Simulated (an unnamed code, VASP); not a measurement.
# Cs3ScBr6: results and run times by method

The system is a crystal of composition Cs3ScBr6. A relaxation of cell and atoms at the r²SCAN+rVV10 level (10 atoms, 4×4×4 k mesh) needed 3.4 min in the unnamed code, on 4 threads of an Intel Xeon at 2.5 GHz (Skylake/Cascade Lake).

Starting cell: 10 atoms, space group I4/mmm, edges of 8.629 Å, angles of 120.5°, 120.5° and 89.1°, 45.07 Å³ per atom. Relaxation of cell and atoms, run with the unnamed code. Settings: plane waves to 500 eV with PAW; a 4×4×4 k mesh; no spin polarisation. r²SCAN+rVV10 took 3.4 min on 4 threads of an Intel Xeon at 2.5 GHz (Skylake/Cascade Lake). Result: relaxed volume 45.26 Å³/atom, gap 3.71 eV.

The cell is the same as at the start above. Single point with forces, stress and fields on a grid, computed with VASP 6.6.1. Settings: plane waves to 500 eV with PAW (Br, Cs_sv, Sc_sv); a 4×4×4 k mesh; no spin polarisation; PBEsol. Result: gap 3.28 eV, pressure 0.0 GPa, largest force 0.017 eV/Å.

The r²SCAN+rVV10 run was launched with `dft run input.yaml --threads 4 --pin off --max-ram 4608MiB --backend cpu --events-out ev --progress --plain --runs-dir out`.

Each time is the wall time of a single run on a host shared with other jobs, which makes it rough. The times of the unnamed code are those of a development build of December 2026. Gaps are read on the k mesh, which can miss the band edges. Results belong to these settings; their convergence is not shown here.
